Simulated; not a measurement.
# What HF and r²SCAN cost for C5H4O3

C5H4O3 (SMILES C=Cc1oc([O-])c[o+]1) has 12 atoms, and is taken here as neutral and with spin multiplicity 1. A run at the r²SCAN-D4/def2-SVP level (132 basis functions) needed 1.4 s, on 2 threads of an Intel Xeon 6975P-C (Granite Rapids).

Neighbour distances: C–O 1.20 to 1.45 Å, C–C 1.34 to 1.43 Å, C–H 1.07 to 1.08 Å. Single points, run with an electronic-structure code. Each run used 2 threads of an Intel Xeon 6975P-C (Granite Rapids).

| Method | Basis | Energy (hartree) | HOMO–LUMO gap (eV) | Wall time | Notes |
| --- | --- | --- | --- | --- | --- |
| r²SCAN-D4 | def2-SVP (132 functions) | −418.01334 | 1.88 | 1.4 s | no search from other starts |
| HF | STO-3G (44 functions) | −410.74320 | – | 0.22 s |  |

No cost ratio is given, since the runs differ in settings.

The r²SCAN-D4/def2-SVP run was launched with `dft run input.yaml --threads 2 --pin off --max-ram 5220MiB --events-out events.jsonl --progress --plain --runs-dir runs`.

Each time is the wall time of a single run on a host shared with other jobs, which makes it rough. The times of the program are those of a development build of December 2026. Unless noted, its times include a search for a lower state from other starts. The results hold for the settings shown, and need not be converged.
